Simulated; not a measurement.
# What r²SCAN and CCSD(T) cost for CH3FGaN

CH3FGaN has 7 atoms, and is taken here as neutral and with spin multiplicity 1. A run at the CCSD(T)/def2-SVP level (89 basis functions) took 20 s, on 2 threads of an AMD EPYC (Zen 3). Every run below took under a minute.

Neighbour distances include: Ga–F 1.79 Å, Ga–C 2.17 Å, C–N 1.16 Å, Ga–H 1.56 Å. Single points, run with an electronic-structure code. Each one ran with 2 threads of an AMD EPYC (Zen 3).

| Method | Basis | Energy (hartree) | Correlation energy (hartree) | HOMO–LUMO gap (eV) | Dipole (D) | Wall time | Notes |
| --- | --- | --- | --- | --- | --- | --- | --- |
| PBE0 | def2-TZVPD (195 functions) | −2118.96601 | – | 6.37 | 6.41 | 25 s | also forces |
| MP2 | def2-TZVPP (183 functions) | −2117.66724 | −0.82968 | – | – | 11 s | 12 frozen orbitals |
| CCSD(T) | def2-SVP (89 functions) | −2117.07273 | −0.72196 | – | – | 20 s | 12 frozen orbitals |

No ratio to PBE0/def2-TZVPD is drawn for MP2/def2-TZVPP or CCSD(T)/def2-SVP, since the runs differ in settings.

Another geometry was used too. Neighbour distances include: Ga–F 1.75 Å, Ga–C 2.20 Å, C–N 1.15 Å, Ga–H 1.53 Å. Single point, run with an electronic-structure code. Settings: def2-SVP (89 functions); no search from other starts. r²SCAN-D4 took 4.5 s on 2 threads of an AMD EPYC (Zen 3). Result: energy −2118.83736 hartree.

The CCSD(T)/def2-SVP run was launched with `dft run input.yaml --threads 2 --pin off --max-ram 4350MiB --events-out events.jsonl --progress --plain --runs-dir runs`.

Times are wall-clock times, each measured once on a host shared with other jobs, which makes it rough. The program was a development build of December 2026, and later builds may differ in speed. Unless noted, its times include a search for a lower state from other starts. Results belong to these settings; their convergence is not shown here.
